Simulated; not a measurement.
Timings for BGe2H4F: HF and r²SCAN

BGe2H4F (SMILES [BH2][GeH]=[GeH][F]) has 8 atoms, and is taken here as neutral and with spin multiplicity 1. A run at the r²SCAN-D4/def2-SVP level (112 basis functions) finished in 1.1 s, on 2 threads of an Intel Xeon 6975P-C (Granite Rapids).

Neighbour distances include: Ge–Ge 2.55 Å, Ge–F 2.00 Å, B–Ge 2.03 Å, Ge–H 1.57 to 1.63 Å. Single points, computed with an electronic-structure code. Each one ran with 2 threads of an Intel Xeon 6975P-C (Granite Rapids).

Method     Basis                     Energy (hartree)  HOMO–LUMO gap (eV)  Wall time  Notes
r²SCAN-D4  def2-SVP (112 functions)  −4280.36210       2.63                1.1 s      no search from other starts
HF         STO-3G (50 functions)     −4228.13793       –                   0.22 s

No cost ratio is given, since the runs differ in settings.

The r²SCAN-D4/def2-SVP run was launched with:
    dft run input.yaml --threads 2 --pin off --max-ram 4350MiB --events-out events.jsonl --progress --plain --runs-dir runs

Each time is the wall time of a single run on a shared host, where other jobs can slow it. The program was a development build of December 2026, and later builds may differ in speed. Unless noted, its times include a search for a lower state from other starts. The results hold for the settings shown, and need not be converged.
